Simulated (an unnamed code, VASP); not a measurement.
# The cost of calculations on LuAgO2

The system is a crystal of composition LuAgO2. A relaxation of cell and atoms at the r²SCAN+rVV10 level (8 atoms, 8×8×8 k mesh) took 1.9 min in the unnamed code, on 4 threads of an Arm Neoverse V1.

Starting cell: 8 atoms, space group I4_1/amd, edges of 6.272 Å, angles of 138.3°, 138.3° and 60.4°, 13.50 Å³ per atom. Relaxation of cell and atoms, computed with the unnamed code. Further output: fields on a grid. Settings: plane waves to 500 eV with PAW; an 8×8×8 k mesh; no spin polarisation. r²SCAN+rVV10 took 1.9 min on 4 threads of an Arm Neoverse V1. Result: relaxed volume 13.53 Å³/atom, gap 0.30 eV.

The cell is the same as at the start above. Single point with forces and stress, computed with VASP 6.6.1. Settings: plane waves to 600 eV with PAW (Ag, Lu, O); a 6×6×6 k mesh; no spin polarisation; PBEsol. Result: no gap, pressure 0.4 GPa, largest force 0.039 eV/Å.

The r²SCAN+rVV10 run was launched with `dft run input.yaml --threads 4 --pin off --max-ram 4608MiB --backend cpu --events-out ev --progress --plain --runs-dir out`.

Each time is the wall time of a single run on a shared host, where other jobs can slow it. The unnamed code was a development build of December 2026, and later builds may differ in speed. Gaps are read on the k mesh, which can miss the band edges. Results belong to these settings; their convergence is not shown here.
